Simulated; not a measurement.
# How long does PBE0 take for P2Se?

P2Se has 3 atoms, and is taken here as neutral and with spin multiplicity 3, which need not be its ground state. A run at the PBE0-D4/def2-TZVPD level (143 basis functions) needed 6.5 s, on 4 threads of an Arm Neoverse V2. Every run below took under ten seconds.

Neighbour distances: P–Se 2.19 Å, P–P 2.01 Å. Single points, computed with an electronic-structure code. Settings: def2-TZVPD (143 functions); unrestricted; no search from other starts. Each run used 4 threads of an Arm Neoverse V2.

| Method | Energy (hartree) | Wall time | Notes |
| --- | --- | --- | --- |
| PBE-D4 | −3083.58387 | 2.2 s | started from an earlier run |
| r²SCAN-D4 | −3084.18367 | 5.5 s | started from an earlier run |
| PBE0-D4 | −3083.70243 | 6.5 s |  |

No ratio to PBE-D4 is drawn for r²SCAN-D4 or PBE0-D4, because of different settings or a start from an earlier run.

The PBE0-D4 run was launched with `dft run in.yaml --threads 4 --pin off --events-out ev --progress --plain --max-ram 3916MiB`.

Times are wall-clock times, each measured once on a host shared with other jobs, which makes it rough. The times of the program are those of a development build of December 2026. The results hold for the settings shown, and need not be converged.
